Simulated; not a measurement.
# Timings for HO4I: PBEsol and r²SCAN

The system is a crystal of composition HO4I. A relaxation of cell and atoms at the r²SCAN+rVV10 level (12 atoms, 4×4×6 k mesh) needed 5.0 min, on 4 threads of an Arm Neoverse V1. Every run below took under ten minutes.

Starting cell: 12 atoms, space group C2, edges of 5.885, 5.885 and 4.990 Å, angles of 96.7°, 96.7° and 74.9°, 13.75 Å³ per atom. Relaxation of cell and atoms, computed with an electronic-structure code. Settings: plane waves to 500 eV with PAW; a 4×4×6 k mesh; no spin polarisation. r²SCAN+rVV10 took 5.0 min on 4 threads of an Arm Neoverse V1. Result: relaxed volume 11.75 Å³/atom, gap 2.27 eV.

Starting cell: 12 atoms, space group C2, edges of 5.909, 5.909 and 5.085 Å, angles of 97.2°, 97.2° and 71.9°, 13.90 Å³ per atom. Relaxation of cell and atoms, run with an electronic-structure code. Further output: fields on a grid. Settings: plane waves to 420 eV with PAW; a 4×4×4 k mesh; no spin polarisation. PBEsol took 2.5 min on 4 threads of an Arm Neoverse V1. Result: relaxed volume 13.75 Å³/atom, gap 1.78 eV.

The r²SCAN+rVV10 run was launched with `dft run input.yaml --threads 4 --pin off --max-ram 4608MiB --backend cpu --events-out ev --progress --plain --runs-dir out`.

Times are wall-clock times, each measured once on a host shared with other jobs, which makes it rough. The program was a development build of December 2026, and later builds may differ in speed. Gaps are read on the k mesh, which can miss the band edges. The results hold for the settings shown, and need not be converged.
